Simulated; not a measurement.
# How long does r²SCAN take for AlGe2HCl?

AlGe2HCl has 5 atoms, and is taken here with a charge of +1 and with spin multiplicity 1. A run at the r²SCAN-D4/def2-SVP level (105 basis functions) took 8.8 s, on 1 thread of an Intel Xeon at 2.5 GHz (Skylake/Cascade Lake). Every run below took under ten seconds.

Neighbour distances: Ge–Ge 2.48 Å, Al–Ge 2.55 to 2.56 Å, Al–Cl 1.99 Å. No bond of normal length joins AlGe2Cl and H, which come within 1.93 Å. Single points, run with an electronic-structure code. Hardware for each run: 1 thread of an Intel Xeon at 2.5 GHz (Skylake/Cascade Lake).
- r²SCAN-D4 (def2-SVP, 105 functions; no search from other starts): 8.8 s; energy −4856.20423 hartree, HOMO–LUMO gap 0.97 eV
- HF (STO-3G, 55 functions): 2.6 s; energy −4797.50744 hartree

No cost ratio is given, since the runs differ in settings. A busy host probably lengthened the run of HF/STO-3G.

The r²SCAN-D4/def2-SVP run was launched with `dft run input.yaml --threads 1 --pin off --max-ram 2610MiB --events-out events.jsonl --progress --plain --runs-dir runs`.

Times are wall-clock times, each measured once on a host shared with other jobs, which makes it rough. The program was a development build of December 2026, and later builds may differ in speed. Unless noted, its times include a search for a lower state from other starts. The results hold for the settings shown, and need not be converged.
